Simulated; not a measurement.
SiTe2: results and run times by method

SiTe2 has 3 atoms, and is taken here as neutral and with spin multiplicity 1. A run at the CCSD(T)/def2-TZVPP level (142 basis functions) needed 3.3 s, on 4 threads of an AMD EPYC 9R45 (Zen 5), building on an earlier run. Every run below took under ten seconds.

Neighbour distances: Te–Te 2.80 Å, Si–Te 2.49 Å. Single points, run with an electronic-structure code. Settings: no search from other starts; core potential; started from an earlier run. Each one ran with 4 threads of an AMD EPYC 9R45 (Zen 5).

Method        Basis                       Energy (hartree)  Correlation energy (hartree)  HOMO–LUMO gap (eV)  Dipole (D)  Wall time  Notes
LDA           def2-TZVP (137 functions)   −823.68384        –                             1.47                –           0.35 s
PBE-D4        def2-TZVP (137 functions)   −825.44851        –                             1.49                –           0.45 s
r²SCAN-D4     def2-TZVP (137 functions)   −825.77684        –                             1.73                0.50        0.90 s     also forces
HF            def2-TZVP (137 functions)   −822.97877        –                             7.90                –           0.55 s
BHLYP-D4      def2-TZVP (137 functions)   −825.48234        –                             4.63                –           0.85 s
CAM-B3LYP-D4  def2-TZVP (137 functions)   −825.58282        –                             5.16                –           0.75 s
PBE0-D4       def2-TZVP (137 functions)   −825.50099        –                             3.06                –           0.65 s
MP2           def2-TZVP (137 functions)   −823.99464        −1.01584                      –                   –           0.70 s     13 frozen orbitals
RPA@PBE       def2-TZVP (137 functions)   −824.25565        −1.31747                      –                   –           1.1 s      13 frozen orbitals
CCSD(T)       def2-TZVPP (142 functions)  −823.98174        −1.00280                      –                   –           3.3 s      13 frozen orbitals

No ratio to PBE-D4/def2-TZVP is drawn for the higher levels, because of different settings or a start from an earlier run.

The CCSD(T)/def2-TZVPP run was launched with:
    dft run in.yaml --threads 4 --pin off --events-out ev --progress --plain --max-ram 3916MiB

Each time is the wall time of a single run on a host shared with other jobs, which makes it rough. The times of the program are those of a development build of December 2026. Results belong to these settings; their convergence is not shown here.
